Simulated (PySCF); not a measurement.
RaH2OF3 at 2 levels of theory: results, times and hardware

RaH2OF3 has 7 atoms, and is taken here with a charge of −1 and with spin multiplicity 1. A run at the ωB97X level (106 basis functions) finished in 10 s in PySCF, on 2 threads of an Intel Xeon Platinum 8488C (Sapphire Rapids), building on an earlier run.

Neighbour distances: Ra–F 2.40 to 2.56 Å, Ra–O 2.95 Å, Ra–H 2.70 Å, O–H 0.96 to 1.03 Å. Single points with forces, computed with PySCF 2.14.0. Settings: Ra CRENBL with ECP78, F def2-SVP, O def2-SVP, H def2-SVP (106 functions); density fitting; started from an earlier run. Each one ran with 2 threads of an Intel Xeon Platinum 8488C (Sapphire Rapids).

Method  Energy (hartree)  HOMO–LUMO gap (eV)  Wall time
BLYP    −399.91173        3.56                9.0 s
ωB97X   −399.90606        9.31                10 s

No cost ratio is given, because of a start from an earlier run.

The ωB97X run was launched with:
    OMP_NUM_THREADS=2 python run.py

Times are wall-clock times, each measured once on a host shared with other jobs, which makes it rough. Results belong to these settings; their convergence is not shown here.
